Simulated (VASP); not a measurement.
# What PBE and r²SCAN cost for Ir

The system is a crystal of composition Ir. A relaxation of cell and atoms at the r²SCAN level (1 atom, 9×9×8 k mesh) finished in 2.3 min in VASP, with 1 MPI rank on an AMD EPYC 7R13 (Zen 3).

Starting cell: 1 atom, space group P6/mmm, edges of 2.619, 2.619 and 2.448 Å, angles of 90°, 90° and 120°, 14.54 Å³ per atom. Relaxations of cell and atoms, computed with VASP 6.6.1. Settings: plane waves to 600 eV with PAW (Ir); a 9×9×8 k mesh; no spin polarisation.
- PBE: 28 s with 1 MPI rank on an Intel Xeon Platinum 8488C (Sapphire Rapids); relaxed volume 15.85 Å³/atom, no gap
- PBEsol: 14 s with 1 MPI rank on an Intel Xeon 6975P-C (Granite Rapids); relaxed volume 15.38 Å³/atom, no gap
- r²SCAN: 2.3 min with 1 MPI rank on an AMD EPYC 7R13 (Zen 3); relaxed volume 15.62 Å³/atom, no gap

No ratio to PBE is drawn for r²SCAN, since the runs differ in hardware and settings. The cell relaxes to 15.62 Å³ per atom with r²SCAN, against 15.85 with PBE. The time of r²SCAN includes a first step with PBE, which took 5.4 s.

Each step of the r²SCAN run was launched with `mpirun -np 1 vasp_std > vasp.out`.

Times are wall-clock times, each measured once on a host shared with other jobs, which makes it rough. Results belong to these settings; their convergence is not shown here.
